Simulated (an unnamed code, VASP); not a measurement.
# The cost of calculations on SnC5

The system is a crystal of composition SnC5. A run at the r²SCAN level (6 atoms, 12×12×4 k mesh) took 7.4 s in the unnamed code, on 4 threads of an Arm Neoverse V2.

Cell: 6 atoms, space group P3m1, edges of 2.669, 2.669 and 8.395 Å, angles of 90°, 90° and 120°, 8.63 Å³ per atom. Single points with forces, stress and bands on a path, run with the unnamed code. Settings: a 12×12×4 k mesh; no spin polarisation. Hardware for each run: 4 threads of an Arm Neoverse V2.
- PBE (plane waves to 420 eV with PAW): 4.2 s; no gap, pressure 3.3 GPa, largest force 0.174 eV/Å
- r²SCAN (plane waves to 500 eV with PAW): 7.4 s; no gap, pressure 0.0 GPa, largest force 0.003 eV/Å

No ratio is drawn from the two times, since the runs differ in settings.

Starting cell: 6 atoms, space group P3m1, edges of 2.680, 2.680 and 8.445 Å, angles of 90°, 90° and 120°, 8.76 Å³ per atom. Relaxation of cell and atoms, run with VASP 6.6.1. Settings: plane waves to 660 eV with PAW (C, Sn_d); a 12×12×4 k mesh; no spin polarisation; r²SCAN. Result: relaxed volume 8.65 Å³/atom, no gap.

The r²SCAN (unnamed code) run was launched with `dft run input.yaml --threads 4 --pin off --max-ram 6451MiB --backend cpu --events-out ev --progress --plain --runs-dir out`.

Each time is the wall time of a single run on a shared host, where other jobs can slow it. The unnamed code was a development build of December 2026, and later builds may differ in speed. Results belong to these settings; their convergence is not shown here.
